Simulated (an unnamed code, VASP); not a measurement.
# The cost of calculations on NaAgBr2

The system is a crystal of composition NaAgBr2. A run at the G₀W₀@LDA level (4 atoms, 4×4×4 k mesh) finished in 23 min in VASP, with 1 MPI rank on an Intel Xeon.

Cell: 4 atoms, space group R-3m, edges of 7.111 Å, angles of 34.2°, 25.27 Å³ per atom. Single points, computed with VASP 6.6.1. Settings: no spin polarisation.

| Method | Basis | k mesh | Gap (eV) | Pressure (GPa) | Largest force (eV/Å) | Wall time | Hardware | Notes |
| --- | --- | --- | --- | --- | --- | --- | --- | --- |
| PBE | PAW (Ag, Br, Na_pv), 500 eV | 4×4×4 | 2.16 | 1.1 | 0.014 | 75 s | 1 MPI rank, Intel Xeon | also forces and stress |
| r²SCAN | PAW (Ag, Br, Na_pv), 550 eV | 4×4×4 | 2.78 | −0.1 | 0.015 | 4.9 min | 1 MPI rank, Intel Xeon | also forces, stress and fields on a grid |
| HSE06 | PAW (Ag, Br, Na_pv), 400 eV | 4×4×4 | 3.50 | 0.5 | 0.021 | 84 min | 1 MPI rank, Intel Xeon | also forces, stress and fields on a grid |
| G₀W₀@LDA | PAW (Ag_GW, Br_GW, Na_sv_GW), 500 eV | 4×4×4 | 3.74 | – | – | 23 min | 1 MPI rank, Intel Xeon | 47 bands; screening to 100 eV; PRECFOCK = Fast |
| G₀W₀@r²SCAN | PAW (Ag_GW, Br_GW, Na_sv_GW), 500 eV | 2×2×2 | 3.98 | – | – | 9.4 min | 1 MPI rank, AMD EPYC (Zen 5) | 75 bands; screening to 60 eV; PRECFOCK = Fast |

No ratio to PBE is drawn for the higher levels, since the runs differ in hardware or settings. The 3.74 eV of G₀W₀@LDA is a quasiparticle gap; its starting point has 1.86 eV. The times of r²SCAN and HSE06 include a first step with PBE, which took 67 s and 53 s. Of the 9.4 min for G₀W₀@r²SCAN, the GW step itself took 49 s.

Starting cell: 4 atoms, space group R-3m, edges of 7.181 Å, angles of 34.3°, 26.23 Å³ per atom. Relaxation of cell and atoms, run with the unnamed code. Settings: plane waves to 500 eV with PAW; a 6×6×6 k mesh; no spin polarisation; r²SCAN. Result: relaxed volume 25.27 Å³/atom, gap 2.81 eV.

Each step of the G₀W₀@LDA run was launched with `mpirun -np 1 vasp_std > vasp.out`.

Each time is the wall time of a single run on a shared host, where other jobs can slow it. The unnamed code was a development build of December 2026. Gaps are read on the k mesh, which can miss the band edges. The 2×2×2 mesh is coarse, and a denser one would cost more. Results belong to these settings; their convergence is not shown here.
